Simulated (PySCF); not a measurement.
C2H8B6 at 2 levels of theory: results, times and hardware

C2H8B6 has 16 atoms, and is taken here with a charge of −2 and with spin multiplicity 1. An NMR calculation at the PBE0/pcSseg-1 level (176 basis functions) finished in 29 s in PySCF, on 1 thread of an Arm Neoverse V1. Every run below took under a minute.

Neighbour distances include: C–C 1.35 Å, B–C 1.58 Å, B–B 1.73 to 1.75 Å, C–H 1.10 to 1.11 Å. NMR calculations, computed with PySCF 2.14.0 (with in-house routines). Settings: pcSseg-1 (176 functions); density fitting. Each one ran with 1 thread of an Arm Neoverse V1.

Method   Mean C shielding (ppm)  Mean H shielding (ppm)  HOMO–LUMO gap (eV)  Wall time  Notes
PBE0     44.0                    28.90                   5.15                29 s       also field gradients and fields on a grid
ωB97X-D  42.3                    29.09                   8.53                26 s

No cost ratio is given, since the runs differ in settings.

Times are wall-clock times, each measured once on a host shared with other jobs, which makes it rough. Results belong to these settings; their convergence is not shown here.
